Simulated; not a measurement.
# TiMo at 2 levels of theory: results, times and hardware

The system is a crystal of composition TiMo. A relaxation of cell and atoms at the r²SCAN level (2 atoms, 6×6×6 k mesh) took 36 s, on 1 thread of a virtual AMD Turin (Zen 5). Every run below took under a minute.

Starting cell: 2 atoms, space group P-6m2, edges of 3.302, 3.302 and 3.221 Å, angles of 90°, 90° and 120°, 15.21 Å³ per atom. Relaxations of cell and atoms, computed with an electronic-structure code. Settings: a 6×6×6 k mesh; no spin polarisation.

| Method | Basis | Relaxed volume (Å³/atom) | Gap (eV) | Wall time | Hardware |
| --- | --- | --- | --- | --- | --- |
| PBE | PAW, 420 eV | 16.53 | none | 24 s | 1 thread, Arm Neoverse V1 |
| r²SCAN | PAW, 500 eV | 16.38 | none | 36 s | 1 thread, virtual AMD Turin (Zen 5) |

No ratio is drawn from the two times, since the runs differ in hardware and settings.

The r²SCAN run was launched with `dft run input.yaml --threads 1 --pin off --max-ram 3072MiB --backend cpu --events-out ev --progress --plain --runs-dir out`.

Each time is the wall time of a single run on a shared host, where other jobs can slow it. The program was a development build of December 2026, and later builds may differ in speed. Results belong to these settings; their convergence is not shown here.
